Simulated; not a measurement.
# What PBE and MP2 cost for Zn6O7

Zn6O7 has 13 atoms, and is taken here as neutral and with spin multiplicity 1. A run at the MP2/def2-SVP level (284 basis functions) took 22 s, on 6 threads of an Arm Neoverse V1, building on an earlier run. Every run below took under a minute.

Neighbour distances: Zn–Zn 2.67 to 2.93 Å, Zn–O 1.82 to 2.19 Å, O–O 1.50 Å. Single points, computed with an electronic-structure code. Settings: no search from other starts. Each one ran with 6 threads of an Arm Neoverse V1.

| Method | Basis | Energy (hartree) | Correlation energy (hartree) | HOMO–LUMO gap (eV) | Dipole (D) | Wall time | Notes |
| --- | --- | --- | --- | --- | --- | --- | --- |
| PBE-D4 | def2-SVP (284 functions) | −11199.02921 | – | 1.56 | 3.06 | 8.5 s | started from an earlier run; also forces |
| r²SCAN-D4 | def2-SVP (284 functions) | −11200.87714 | – | 2.05 | – | 18 s | started from an earlier run |
| HF | STO-3G (143 functions) | −11060.70909 | – | 6.70 | – | 39 s |  |
| PBE0-D4 | def2-SVP (284 functions) | −11199.14293 | – | 3.83 | – | 20 s | started from an earlier run |
| MP2 | def2-SVP (284 functions) | −11192.21729 | −3.15479 | – | – | 22 s | 61 frozen orbitals; started from an earlier run |

No ratio to PBE-D4/def2-SVP is drawn for r²SCAN-D4/def2-SVP, PBE0-D4/def2-SVP or MP2/def2-SVP, since the runs differ in settings.

The MP2/def2-SVP run was launched with `dft run in.yaml --threads 6 --pin off --events-out ev --progress --plain --max-ram 7833MiB`.

Each time is the wall time of a single run on a host shared with other jobs, which makes it rough. The times of the program are those of a development build of December 2026. The results hold for the settings shown, and need not be converged.
